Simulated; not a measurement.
# What PBE and HSE06 cost for Li4SiN2

The system is a crystal of composition Li4SiN2. A run at the HSE06 level (7 atoms, 6×6×4 k mesh) needed 15 min, on 1 thread of an Intel Xeon 6975P-C (Granite Rapids).

Cell: 7 atoms, space group Cm, edges of 3.849, 5.092 and 5.615 Å, angles of 68.1°, 70° and 67.8°, 13.13 Å³ per atom. Single points, run with an electronic-structure code. Settings: no spin polarisation. Each run used 1 thread of an Intel Xeon 6975P-C (Granite Rapids).

| Method | Basis | k mesh | Gap (eV) | Pressure (GPa) | Largest force (eV/Å) | Wall time | Notes |
| --- | --- | --- | --- | --- | --- | --- | --- |
| PBE | PAW, 420 eV | 4×4×4 | 0.79 | 0.0 | 0.017 | 3.6 s | also forces and stress |
| r²SCAN | PAW, 500 eV | 8×6×6 | 0.92 | – | – | 67 s | started from an earlier run; also bands on a path |
| HSE06 | PAW, 420 eV | 6×6×4 | 1.41 | −1.8 | 0.608 | 15 min | also forces, stress, bands on a path, DOS, populations and fields on a grid |

No ratio to PBE is drawn for r²SCAN or HSE06, since the runs differ in settings.

The HSE06 run was launched with `dft run input.yaml --threads 1 --pin off --max-ram 2560MiB --backend cpu --events-out ev --progress --plain --runs-dir out`.

Each time is the wall time of a single run on a host shared with other jobs, which makes it rough. The times of the program are those of a development build of December 2026. Gaps are read on the k mesh, which can miss the band edges. Results belong to these settings; their convergence is not shown here.
